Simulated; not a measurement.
# How long does BHLYP take for TiH3O2ClF2?

TiH3O2ClF2 has 9 atoms, and is taken here as neutral and with spin multiplicity 1. A geometry optimisation at the BHLYP-D4/def2-SVP level (120 basis functions) needed 26 s, on 4 threads of an Arm Neoverse V1. Every run below took under five minutes.

Neighbour distances at the start: Ti–Cl 2.33 Å, Ti–F 1.72 to 1.73 Å, Ti–O 1.72 Å, O–H 0.95 to 0.98 Å. No bond of normal length joins TiHOClF2 and H2O, which come within 2.57 Å. Geometry optimisation, run with an electronic-structure code. Settings: def2-SVP (120 functions). BHLYP-D4 took 26 s on 4 threads of an Arm Neoverse V1. Result: energy −1661.16706 hartree, dipole 2.66 D.

Neighbour distances at the start: Ti–Cl 2.34 Å, Ti–F 1.72 to 1.73 Å, Ti–O 1.71 Å, O–H 0.94 to 0.97 Å. No bond of normal length joins TiHOClF2 and H2O, which come within 2.57 Å. Geometry optimisation, computed with an electronic-structure code. Settings: def2-SVP (120 functions). HF took 80 s on 2 threads of an Arm Neoverse V1. Result: energy −1657.97345 hartree, dipole 2.22 D.

The BHLYP-D4 run was launched with `dft run input.yaml --threads 4 --pin off --max-ram 5120MiB --backend cpu --events-out ev --progress --plain --runs-dir out`.

Times are wall-clock times, each measured once on a host shared with other jobs, which makes it rough. The times of the program are those of a development build of December 2026. Unless noted, its times include a search for a lower state from other starts. The results hold for the settings shown, and need not be converged.
